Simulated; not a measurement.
# C2H3ClTe: results and run times by method

C2H3ClTe has 7 atoms, and is taken here with a charge of +1 and with spin multiplicity 2. A run at the B97M-V/def2-mTZVPP level (116 basis functions) took 25 s, on 2 threads of an Arm Neoverse V1. Every run below took under a minute.

Neighbour distances include: C–Te 2.10 Å, C–Cl 1.73 Å, C–C 1.33 Å, Te–H 1.66 Å. Single point with forces, run with an electronic-structure code. Settings: def2-mTZVPP (116 functions); unrestricted; no search from other starts; core potential. B97M-V took 25 s on 2 threads of an Arm Neoverse V1. Result: energy −805.79597 hartree.

Another geometry was used too. Neighbour distances include: C–Te 2.16 Å, C–Cl 1.97 Å, C–C 1.17 Å, Te–H 1.55 Å. The geometry need not be a minimum. Single point with forces, computed with an electronic-structure code. Settings: ANO-RCC-VTZP (204 functions); unrestricted. PBE took 23 s on 2 threads of an Arm Neoverse V1. Result: energy −7332.35678 hartree.

The B97M-V/def2-mTZVPP run was launched with `dft run in.yaml --threads 2 --pin off --events-out ev --progress --plain --max-ram 4352MiB`.

Times are wall-clock times, each measured once on a shared host, where other jobs can slow it. The times of the program are those of a development build of December 2026. Unless noted, its times include a search for a lower state from other starts. Results belong to these settings; their convergence is not shown here.
